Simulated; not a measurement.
# How long does r²SCAN take for Li2TeS3?

The system is a crystal of composition Li2TeS3. A relaxation of cell and atoms at the r²SCAN+rVV10 level (6 atoms, 8×8×8 k mesh) needed 3.5 min, on 2 threads of an Arm Neoverse V2. Every run below took under five minutes.

Starting cell: 6 atoms, space group Immm, edges of 7.962 Å, angles of 157.7°, 143° and 43.6°, 19.13 Å³ per atom. Relaxation of cell and atoms, run with an electronic-structure code. Further output: fields on a grid. Settings: plane waves to 500 eV with PAW; an 8×8×8 k mesh; no spin polarisation. r²SCAN+rVV10 took 3.5 min on 2 threads of an Arm Neoverse V2. Result: relaxed volume 19.55 Å³/atom, no gap.

Starting cell: 6 atoms, space group Immm, edges of 8.098 Å, angles of 150.4°, 146.5° and 45.3°, 24.04 Å³ per atom. Relaxation of cell and atoms, run with an electronic-structure code. Settings: plane waves to 420 eV with PAW; an 8×8×8 k mesh; no spin polarisation. PBEsol took 2.0 min on 2 threads of an Arm Neoverse V2. Result: relaxed volume 19.13 Å³/atom, no gap.

The r²SCAN+rVV10 run was launched with `dft run input.yaml --threads 2 --pin off --max-ram 2211MiB --backend cpu --events-out ev --progress --plain --runs-dir out`.

Times are wall-clock times, each measured once on a shared host, where other jobs can slow it. The program was a development build of December 2026, and later builds may differ in speed. Results belong to these settings; their convergence is not shown here.
